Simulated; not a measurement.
# Timings for Rb3CuO2: r²SCAN and PBE0

The system is a periodic cell of composition Rb3CuO2. A run at the PBE0 level (24 atoms, 4×2×2 k mesh) finished in 9.3 min, on 6 threads of an Intel Xeon Platinum 8259CL (Cascade Lake).

Cell: 24 atoms, space group P2_1/c, edges of 6.722, 9.671 and 9.406 Å, angles of 90°, 112° and 90°, 23.62 Å³ per atom. Single points with forces, stress, DOS, Bader charges, populations and fields on a grid, computed with an electronic-structure code. Settings: no spin polarisation. Each run used 6 threads of an Intel Xeon Platinum 8259CL (Cascade Lake).

| Method | Basis | k mesh | Gap (eV) | Pressure (GPa) | Largest force (eV/Å) | Wall time | Notes |
| --- | --- | --- | --- | --- | --- | --- | --- |
| r²SCAN | PAW (an earlier set), 500 eV | 4×4×4 | 1.88 | 0.0 | 0.002 | 3.3 min | also bands on a path |
| PBE0 | PAW (an earlier set), 420 eV | 4×2×2 | 3.81 | 0.5 | 0.135 | 9.3 min |  |

No ratio is drawn from the two times, since the runs differ in settings.

Starting cell: 24 atoms, space group P2_1/c, edges of 6.759, 9.658 and 9.436 Å, angles of 90°, 112° and 90°, 23.79 Å³ per atom. Relaxation of cell and atoms, run with an electronic-structure code. Settings: plane waves to 500 eV with PAW (an earlier set); a 4×2×4 k mesh; no spin polarisation. r²SCAN took 4.0 min on 6 threads of an Intel Xeon Platinum 8259CL (Cascade Lake). Result: relaxed volume 23.62 Å³/atom, gap 1.88 eV.

The PBE0 run was launched with `dft run input.yaml --threads 6 --pin off --max-ram 14336MiB --backend cpu --events-out ev --progress --plain --runs-dir out`.

Each time is the wall time of a single run on a host shared with other jobs, which makes it rough. The times of the program are those of a development build of December 2026. Gaps are read on the k mesh, which can miss the band edges. The results hold for the settings shown, and need not be converged.
